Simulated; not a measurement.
# CuBSiNH2: results and run times by method

CuBSiNH2 has 6 atoms, and is taken here with a charge of −1 and with spin multiplicity 3, which need not be its ground state. A run at the PBE0/def2-TZVPD level (183 basis functions) took 18 s, on 2 threads of an Intel Xeon at 2.5 GHz (Skylake/Cascade Lake). Every run below took under a minute.

Neighbour distances include: Cu–B 1.97 Å, Si–N 1.68 Å, B–N 1.30 Å, Cu–H 1.58 Å. Single point, run with an electronic-structure code. Settings: def2-TZVPD (183 functions); unrestricted. PBE0 took 18 s on 2 threads of an Intel Xeon at 2.5 GHz (Skylake/Cascade Lake). Result: energy −2010.38431 hartree.

Another geometry was used too. Neighbour distances include: Cu–B 2.09 Å, Si–N 1.69 Å, B–N 1.28 Å, Cu–H 1.58 Å. Single point, run with an electronic-structure code. Settings: def2-SVPD (114 functions); unrestricted; no search from other starts. r²SCAN-D4 took 11 s on 2 threads of an Intel Xeon at 2.5 GHz (Skylake/Cascade Lake). Result: energy −2010.35184 hartree.

The PBE0/def2-TZVPD run was launched with `dft run input.yaml --threads 2 --pin off --max-ram 4350MiB --events-out events.jsonl --progress --plain --runs-dir runs`.

Each time is the wall time of a single run on a shared host, where other jobs can slow it. The times of the program are those of a development build of December 2026. Unless noted, its times include a search for a lower state from other starts. The results hold for the settings shown, and need not be converged.
